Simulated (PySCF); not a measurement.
# C4Cl2O3: results and run times by method

C4Cl2O3 (SMILES O=C1OC(=O)C(Cl)=C1Cl) has 9 atoms, and is taken here as neutral and with spin multiplicity 1. A TDDFT calculation at the PBE0/def2-SVPD level (203 basis functions) needed 28 s in PySCF, on 1 thread of an Arm Neoverse V1. Every run below took under a minute.

Neighbour distances: C–Cl 1.68 Å, C–O 1.19 to 1.37 Å, C–C 1.35 to 1.50 Å. TDDFT calculation with polarisability, run with PySCF 2.14.0 (with in-house routines). Settings: def2-SVPD (203 functions); density fitting. PBE0 (6 singlets and 2 triplets) took 28 s on 1 thread of an Arm Neoverse V1. Result: lowest singlet excitation 4.00 eV, HOMO–LUMO gap 5.06 eV.

Neighbour distances: C–Cl 1.68 Å, C–O 1.19 to 1.37 Å, C–C 1.35 to 1.50 Å. NMR calculation with fields on a grid, computed with PySCF 2.14.0 (with in-house routines). Settings: pcSseg-1 (167 functions); density fitting. KT3 took 27 s on 1 thread of an Intel Xeon Platinum 8581C (Emerald Rapids). Result: mean C shielding 40.3 ppm, HOMO–LUMO gap 3.21 eV.

Each time is the wall time of a single run on a shared host, where other jobs can slow it. Results belong to these settings; their convergence is not shown here.
